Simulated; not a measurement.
What PBE and CCSD(T) cost for CH5LiOSi

CH5LiOSi has 9 atoms, and is taken here as neutral and with spin multiplicity 1. A run at the CCSD(T)/def2-TZVPP level (193 basis functions) finished in 54 s, on 2 threads of an Arm Neoverse V2.

Neighbour distances include: Si–O 1.53 Å, Si–C 1.83 Å, Li–Si 2.90 Å, Li–O 1.84 Å. Single points, run with an electronic-structure code. Settings: def2-TZVPP (193 functions). Each one ran with 2 threads of an Arm Neoverse V2.

Method     Energy (hartree)  Correlation energy (hartree)  HOMO–LUMO gap (eV)  Wall time  Notes
PBE-D4     −413.10991        –                             –                   2.3 s
r²SCAN-D4  −413.32414        –                             –                   6.0 s
B3LYP-D4   −413.46751        –                             –                   2.5 s
PBE0-D4    −413.14527        –                             2.61                2.7 s
ωB97M-V    −413.34029        –                             –                   9.5 s
CCSD(T)    −412.73647        −0.64643                      –                   54 s       7 frozen orbitals

With matching settings and hardware, r²SCAN-D4 took about 2.7 times as long as PBE-D4, ωB97M-V about 4.2 times and CCSD(T) about 24 times.

The CCSD(T) run was launched with:
    dft run in.yaml --threads 2 --pin off --events-out ev --progress --plain --max-ram 4352MiB

Times are wall-clock times, each measured once on a shared host, where other jobs can slow it. The times of the program are those of a development build of December 2026. Unless noted, its times include a search for a lower state from other starts. The results hold for the settings shown, and need not be converged.
